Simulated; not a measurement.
# The cost of calculations on ScBN2

The system is a crystal of composition ScBN2. A run at the HSE06 level (4 atoms, 6×6×4 k mesh) finished in 57 s, on 4 threads of an Arm Neoverse N1.

Cell: 4 atoms, space group P3m1, edges of 3.072, 3.072 and 4.942 Å, angles of 90°, 90° and 120°, 10.09 Å³ per atom. Single points with forces, stress and bands on a path, computed with an electronic-structure code. Settings: no spin polarisation. Each one ran with 4 threads of an Arm Neoverse N1.

| Method | Basis | k mesh | Gap (eV) | Pressure (GPa) | Largest force (eV/Å) | Wall time | Notes |
| --- | --- | --- | --- | --- | --- | --- | --- |
| PBE | PAW, 420 eV | 12×12×6 | 2.14 | 3.9 | 0.200 | 4.5 s | also fields on a grid |
| r²SCAN | PAW, 500 eV | 12×12×6 | 2.49 | 1.5 | 0.000 | 8.5 s |  |
| HSE06 | PAW, 420 eV | 6×6×4 | 3.32 | −0.2 | 0.195 | 57 s |  |

No ratio to PBE is drawn for r²SCAN or HSE06, since the runs differ in settings.

The HSE06 run was launched with `dft run input.yaml --threads 4 --pin off --max-ram 3686MiB --backend cpu --events-out ev --progress --plain --runs-dir out`.

Each time is the wall time of a single run on a host shared with other jobs, which makes it rough. The program was a development build of December 2026, and later builds may differ in speed. Gaps are read on the k mesh, which can miss the band edges. The results hold for the settings shown, and need not be converged.
